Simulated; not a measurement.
GeSi2H8O at 8 levels of theory: results, times and hardware

GeSi2H8O (SMILES [OH][GeH2][SiH2][SiH3]) has 12 atoms, and is taken here as neutral and with spin multiplicity 1. A run at the CCSD(T)/def2-TZVPP level (275 basis functions) took 2.8 min, on 4 threads of an Intel Xeon Platinum 8259CL (Cascade Lake).

Neighbour distances include: Ge–Si 2.39 Å, Ge–O 1.79 Å, Si–Si 2.34 Å, Ge–H 1.54 to 1.55 Å. Single points, run with an electronic-structure code. Each run used 4 threads of an Intel Xeon Platinum 8259CL (Cascade Lake).

Method     Basis                       Energy (hartree)  Correlation energy (hartree)  HOMO–LUMO gap (eV)  Dipole (D)  Wall time  Notes
PBE-D4     def2-TZVPP (275 functions)  −2735.38931       –                             5.01                1.37        3.2 s      also forces
r²SCAN-D4  def2-TZVPP (275 functions)  −2735.99075       –                             5.55                1.46        4.9 s      also forces
B3LYP-D4   def2-TZVPP (275 functions)  −2736.20311       –                             6.65                1.54        7.0 s      also forces
PBE0-D4    def2-TZVPP (275 functions)  −2735.50664       –                             7.06                –           4.3 s
ωB97X-V    def2-TZVPP (275 functions)  −2735.78450       –                             11.26               –           9.0 s
B2PLYP     def2-TZVPP (275 functions)  −2735.42152       –                             –                   –           7.0 s      20 frozen orbitals
MP2        def2-QZVPP (526 functions)  −2733.95026       −1.06170                      –                   –           30 s       20 frozen orbitals
CCSD(T)    def2-TZVPP (275 functions)  −2733.66697       −0.84224                      –                   –           2.8 min    20 frozen orbitals

With matching settings and hardware, r²SCAN-D4/def2-TZVPP took about 1.5 times as long as PBE-D4/def2-TZVPP, and B3LYP-D4/def2-TZVPP about 2.2 times. No ratio to PBE-D4/def2-TZVPP is drawn for the other higher levels, since the runs differ in settings.

The CCSD(T)/def2-TZVPP run was launched with:
    dft run in.yaml --threads 4 --pin off --events-out ev --progress --plain --max-ram 10444MiB

Each time is the wall time of a single run on a shared host, where other jobs can slow it. The times of the program are those of a development build of December 2026. Unless noted, its times include a search for a lower state from other starts. Results belong to these settings; their convergence is not shown here.
